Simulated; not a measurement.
# LiBCl3: results and run times by method

LiBCl3 (SMILES ClB(Cl)Cl.[Li+]) has 5 atoms, and is taken here with a charge of +1 and with spin multiplicity 1. A run at the CCSD(T)/def2-TZVPPD level (212 basis functions) needed 32 s, on 4 threads of an Intel Xeon Platinum 8259CL (Cascade Lake). Every run below took under a minute.

Neighbour distances: B–Cl 1.69 to 1.77 Å. No bond of normal length joins Li and BCl3, which come within 4.50 Å. Single points, computed with an electronic-structure code. Settings: def2-TZVPPD (212 functions). Hardware for each run: 4 threads of an Intel Xeon Platinum 8259CL (Cascade Lake).

| Method | Energy (hartree) | Correlation energy (hartree) | HOMO–LUMO gap (eV) | Wall time | Notes |
| --- | --- | --- | --- | --- | --- |
| PBE-D4 | −1412.29149 | – | – | 1.6 s |  |
| r²SCAN-D4 | −1412.80696 | – | – | 3.7 s |  |
| B3LYP-D4 | −1412.96903 | – | – | 2.7 s |  |
| PBE0-D4 | −1412.41004 | – | 5.75 | 2.5 s |  |
| ωB97M-V | −1412.83278 | – | – | 7.5 s |  |
| CCSD(T) | −1411.37166 | −0.77704 | – | 32 s | 16 frozen orbitals |

At the same numerical settings on the same kind of machine, r²SCAN-D4 took about 2.4 times as long as PBE-D4, ωB97M-V about 4.8 times and CCSD(T) about 21 times.

The CCSD(T) run was launched with `dft run in.yaml --threads 4 --pin off --events-out ev --progress --plain --max-ram 9574MiB`.

Times are wall-clock times, each measured once on a host shared with other jobs, which makes it rough. The program was a development build of December 2026, and later builds may differ in speed. Unless noted, its times include a search for a lower state from other starts. The results hold for the settings shown, and need not be converged.
